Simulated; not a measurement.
# Timings for Cs2SnF6: PBEsol and r²SCAN

The system is a crystal of composition Cs2SnF6. A relaxation of cell and atoms at the r²SCAN+rVV10 level (9 atoms, 6×6×6 k mesh) finished in 5.6 min, on 4 threads of an Arm Neoverse V1.

Starting cell: 9 atoms, space group I-42m, edges of 10.340 Å, angles of 151.1°, 151.1° and 41.3°, 28.54 Å³ per atom. Relaxation of cell and atoms, run with an electronic-structure code. Settings: plane waves to 500 eV with PAW; a 6×6×6 k mesh; no spin polarisation. r²SCAN+rVV10 took 5.6 min on 4 threads of an Arm Neoverse V1. Result: relaxed volume 26.46 Å³/atom, gap 0.65 eV.

Starting cell: 9 atoms, space group I-42m, edges of 8.751 Å, angles of 149.5°, 149.5° and 43.7°, 19.14 Å³ per atom. Relaxation of cell and atoms, computed with an electronic-structure code. Settings: plane waves to 420 eV with PAW; a 6×6×6 k mesh; no spin polarisation. PBEsol took 2.6 min on 4 threads of an Arm Neoverse V1. Result: relaxed volume 28.54 Å³/atom, gap 0.12 eV.

The r²SCAN+rVV10 run was launched with `dft run input.yaml --threads 4 --pin off --max-ram 4608MiB --backend cpu --events-out ev --progress --plain --runs-dir out`.

Each time is the wall time of a single run on a shared host, where other jobs can slow it. The program was a development build of December 2026, and later builds may differ in speed. Gaps are read on the k mesh, which can miss the band edges. Results belong to these settings; their convergence is not shown here.
